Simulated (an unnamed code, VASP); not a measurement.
# Timings for LaFeAsO: PBE and r²SCAN

The system is a crystal of composition LaFeAsO with a charge of −2 per cell. A run at the r²SCAN+U level (8 atoms, 5×5×2 shifted k mesh) finished in 3.0 h in VASP, with 1 MPI rank on an Intel Xeon (Emerald Rapids).

Starting cell: 8 atoms, space group P4/nmm, edges of 4.006, 4.006 and 8.678 Å, angles of 90°, 17.41 Å³ per atom. Relaxation of cell and atoms, computed with the unnamed code. Further output: fields on a grid. Settings: plane waves to 420 eV with PAW; a 5×5×2 k mesh; spin-polarised; PBE+U (U = 1.69 eV on Fe). Result: no gap, net moment 5.68 μB.

Another cell: 8 atoms, space group P4/nmm, edges of 4.034, 4.034 and 8.739 Å, angles of 90°, 17.78 Å³ per atom. Single point with forces, stress and populations, computed with VASP 6.6.1. Settings: plane waves to 660 eV with PAW (As, Fe, La, O); a 5×5×2 shifted k mesh; spin-polarised; symmetry off. r²SCAN+U (U = 6.98 eV on Fe) took 3.0 h with 1 MPI rank on an Intel Xeon (Emerald Rapids). Result: no gap, largest force 3.557 eV/Å, net moment 6.10 μB.

The forces show that the atoms are well away from equilibrium. The time of r²SCAN+U includes a first step with PBE, which took 71 min.

Each step of the r²SCAN+U run was launched with `mpirun -np 1 vasp_std > vasp.out`.

Each time is the wall time of a single run on a host shared with other jobs, which makes it rough. Results belong to these settings; their convergence is not shown here.
